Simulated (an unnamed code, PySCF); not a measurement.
How long does MP2 take for C6H6BCl?

C6H6BCl (SMILES ClB1C=CC=CC=C1) has 14 atoms, and is taken here as neutral and with spin multiplicity 1. A run at the MP2/def2-TZVPP level (343 basis functions) took 12 s in the unnamed code, on 4 threads of an Arm Neoverse V1.

Neighbour distances: B–Cl 1.78 Å, C–C 1.36 to 1.42 Å, B–C 1.52 Å, C–H 1.09 Å. NMR calculations, run with PySCF 2.14.0 (with in-house routines). Settings: pcSseg-2 (379 functions); density fitting. Hardware for each run: 1 thread of an Intel Xeon 6975P-C (Granite Rapids).

Method   Mean C shielding (ppm)  Mean H shielding (ppm)  HOMO–LUMO gap (eV)  Notes
KT3      39.9                    23.95                   3.23
B97-2    32.7                    23.73                   4.64
PBE0     29.7                    23.53                   4.90                also field gradients and a triplet excitation
ωB97X-D  29.0                    23.66                   8.27

On like hardware and at like settings, ωB97X-D took about as long as KT3. No ratio to KT3 is drawn for PBE0, since the runs differ in settings.

Another geometry was used too. Neighbour distances: B–Cl 1.80 Å, C–C 1.37 to 1.43 Å, B–C 1.53 Å, C–H 1.10 Å. Single points, run with the unnamed code. Hardware for each run: 4 threads of an Arm Neoverse V1.

Method   Basis                       Energy (hartree)  Correlation energy (hartree)  Wall time  Notes
MP2      def2-TZVPP (343 functions)  −716.23739        −1.22660                      12 s       12 frozen orbitals
CCSD(T)  def2-SVP (146 functions)    −715.67316        −1.09269                      32 s       12 frozen orbitals

No cost ratio is given, since the runs differ in settings.

Another geometry was used too. Neighbour distances: B–Cl 1.74 Å, C–C 1.36 to 1.42 Å, B–C 1.53 Å, C–H 1.08 to 1.09 Å. Single point, computed with the unnamed code. Settings: def2-SVP (146 functions); no search from other starts. r²SCAN-D4 took 2.3 s on 4 threads of an Arm Neoverse V1. Result: energy −716.81080 hartree.

The MP2/def2-TZVPP run was launched with:
    dft run input.yaml --threads 4 --pin off --max-ram 7830MiB --events-out events.jsonl --progress --plain --runs-dir runs

Each time is the wall time of a single run on a shared host, where other jobs can slow it. The times of the unnamed code are those of a development build of December 2026. Unless noted, its times include a search for a lower state from other starts. Results belong to these settings; their convergence is not shown here.
